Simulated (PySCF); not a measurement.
# The cost of calculations on C6H12O

C6H12O (SMILES CCOC1CCC1) has 19 atoms, and is taken here as neutral and with spin multiplicity 1. A TDDFT calculation at the PBE0/def2-SVPD level (239 basis functions) needed 44 s in PySCF, on 1 thread of an Arm Neoverse V1. Every run below took under a minute.

Neighbour distances: C–O 1.40 to 1.41 Å, C–C 1.53 to 1.55 Å, C–H 1.09 to 1.10 Å. TDDFT calculations with polarisability, run with PySCF 2.14.0 (with in-house routines). Settings: density fitting. Each one ran with 1 thread of an Arm Neoverse V1.

| Method | Basis | Lowest singlet excitation (eV) | HOMO–LUMO gap (eV) | Wall time | Notes |
| --- | --- | --- | --- | --- | --- |
| PW91 | 6-31G (87 functions) | 6.84 | 6.71 | 20 s | 1 singlet; also fields on a grid |
| PBE0 | def2-SVPD (239 functions) | 6.85 | 7.97 | 44 s | 6 singlets and 2 triplets |

No cost ratio is given, since the runs differ in settings.

Times are wall-clock times, each measured once on a host shared with other jobs, which makes it rough. Results belong to these settings; their convergence is not shown here.
